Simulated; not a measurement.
# How long does r²SCAN take for C5H9BO2?

C5H9BO2 (SMILES C=C1CC(B(O)O)C1) has 17 atoms, and is taken here as neutral and with spin multiplicity 1. A run at the r²SCAN-D4/def2-SVP level (157 basis functions) took 3.9 s, on 2 threads of an Intel Xeon at 2.7 GHz. Every run below took under ten seconds.

Neighbour distances include: B–O 1.35 to 1.36 Å, C–C 1.32 to 1.55 Å, B–C 1.60 Å, O–H 0.96 Å. Single points, computed with an electronic-structure code. Each one ran with 2 threads of an Intel Xeon at 2.7 GHz.
- r²SCAN-D4 (def2-SVP, 157 functions; no search from other starts): 3.9 s; energy −370.82537 hartree
- HF (STO-3G, 49 functions): 0.75 s; energy −364.38805 hartree

No cost ratio is given, since the runs differ in settings.

The r²SCAN-D4/def2-SVP run was launched with `dft run input.yaml --threads 2 --pin off --max-ram 5220MiB --events-out events.jsonl --progress --plain --runs-dir runs`.

Each time is the wall time of a single run on a host shared with other jobs, which makes it rough. The times of the program are those of a development build of December 2026. Unless noted, its times include a search for a lower state from other starts. Results belong to these settings; their convergence is not shown here.
